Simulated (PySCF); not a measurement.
# How long does M06 take for CH5F2Ge?

CH5F2Ge (SMILES [CH3][GeH2-]([F])[F]) has 9 atoms, and is taken here with a charge of −1 and with spin multiplicity 1. A run at the M06/def2-TZVPP level (211 basis functions) took 9.6 s in PySCF, on 1 thread of an Arm Neoverse V1.

Neighbour distances: Ge–F 1.83 to 1.91 Å, Ge–C 2.04 Å, Ge–H 1.57 Å, C–H 1.10 to 1.11 Å. Single points, run with PySCF 2.14.0 (with in-house routines). Settings: density fitting. Each one ran with 1 thread of an Arm Neoverse V1.

| Method | Basis | Energy (hartree) | HOMO–LUMO gap (eV) | Wall time | Notes |
| --- | --- | --- | --- | --- | --- |
| M06 | def2-TZVPP (211 functions) | −2317.85184 | 7.52 | 9.6 s |  |
| TPSSh-D3(BJ) | pcseg-1 (94 functions) | −2317.66568 | 6.92 | 5.7 s | continuum solvent, acetonitrile |
| ωB97X-D3(BJ) | ma-def2-TZVP (187 functions) | −2318.00754 | 9.07 | 8.5 s |  |

No ratio to M06/def2-TZVPP is drawn for TPSSh-D3(BJ)/pcseg-1 or ωB97X-D3(BJ)/ma-def2-TZVP, since the runs differ in settings.

Each time is the wall time of a single run on a host shared with other jobs, which makes it rough. The results hold for the settings shown, and need not be converged.
